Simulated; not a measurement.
Si8CO15 at 3 levels of theory: results, times and hardware

The system is a supercell of composition Si8CO15 with a charge of −2 per cell. A run at the HSE06 level (24 atoms, 1×1×1 shifted k mesh) needed 9.3 s, on 8 threads of an Arm Neoverse V2, building on an earlier run. Every run below took under ten seconds.

Cell: 24 atoms, edges of 8.726, 8.726 and 7.186 Å, angles of 65.7°, 65.7° and 48.6°, 15.27 Å³ per atom. Single points with forces, run with an electronic-structure code. Settings: a 1×1×1 shifted k mesh; no spin polarisation. Each one ran with 8 threads of an Arm Neoverse V2.

Method  Basis                         Gap (eV)  Largest force (eV/Å)  Wall time  Notes
PBE     PAW (an earlier set), 550 eV  2.42      0.013                 2.5 s
r²SCAN  PAW (an earlier set), 500 eV  2.76      0.416                 3.3 s
HSE06   PAW (an earlier set), 420 eV  3.52      0.491                 9.3 s      started from an earlier run; also populations and analysis of states

No ratio to PBE is drawn for r²SCAN or HSE06, since the runs differ in settings.

The HSE06 run was launched with:
    dft run input.yaml --threads 8 --pin off --max-ram 19783MiB --backend cpu --events-out ev --progress --plain --runs-dir out

Times are wall-clock times, each measured once on a shared host, where other jobs can slow it. The program was a development build of December 2026, and later builds may differ in speed. Gaps lie between the cell's highest filled and lowest empty level on the k mesh. The 1×1×1 mesh is coarse, and a denser one would cost more. Results belong to these settings; their convergence is not shown here.
